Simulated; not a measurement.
# The cost of calculations on CH2ClFGaTe

CH2ClFGaTe has 7 atoms, and is taken here with a charge of +1 and with spin multiplicity 1. A run at the CCSD(T)/def2-SVP level (114 basis functions) finished in 25 s, on 2 threads of an Arm Neoverse V1.

Neighbour distances include: Ga–Te 3.21 Å, Te–Cl 2.40 Å, C–Te 2.17 Å, Ga–Cl 2.78 Å. Single points, computed with an electronic-structure code. Settings: core potential. Hardware for each run: 2 threads of an Arm Neoverse V1.

| Method | Basis | Energy (hartree) | Correlation energy (hartree) | Wall time | Notes |
| --- | --- | --- | --- | --- | --- |
| MP2 | def2-TZVPP (230 functions) | −2789.34107 | −1.25585 | 11 s | 20 frozen orbitals |
| CCSD(T) | def2-SVP (114 functions) | −2788.30190 | −0.80894 | 25 s | 20 frozen orbitals |

No cost ratio is given, since the runs differ in settings.

The CCSD(T)/def2-SVP run was launched with `dft run input.yaml --threads 2 --pin off --max-ram 4350MiB --events-out events.jsonl --progress --plain --runs-dir runs`.

Times are wall-clock times, each measured once on a shared host, where other jobs can slow it. The program was a development build of December 2026, and later builds may differ in speed. Unless noted, its times include a search for a lower state from other starts. The results hold for the settings shown, and need not be converged.
